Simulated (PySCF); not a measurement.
# How long does PBE0 take for C6H8F4?

C6H8F4 (SMILES CC(=CCF)CC(F)(F)F) has 18 atoms, and is taken here as neutral and with spin multiplicity 1. An NMR calculation at the PBE0/pcSseg-1 level (210 basis functions) took 95 s in PySCF, on 1 thread of an Intel Xeon at 2.5 GHz. Every run below took under five minutes.

Neighbour distances: C–F 1.34 to 1.38 Å, C–C 1.34 to 1.51 Å, C–H 1.10 Å. NMR calculations, computed with PySCF 2.14.0 (with in-house routines). Settings: pcSseg-1 (210 functions); density fitting. Each run used 1 thread of an Intel Xeon at 2.5 GHz.

| Method | Mean C shielding (ppm) | Mean H shielding (ppm) | HOMO–LUMO gap (eV) | Wall time | Notes |
| --- | --- | --- | --- | --- | --- |
| CAM-B3LYP | 87.6 | 27.84 | 9.54 | 2.2 min |  |
| PBE0 | 91.1 | 27.75 | 7.06 | 95 s | also field gradients |

No cost ratio is given, since the runs differ in settings.

Each time is the wall time of a single run on a host shared with other jobs, which makes it rough. The results hold for the settings shown, and need not be converged.
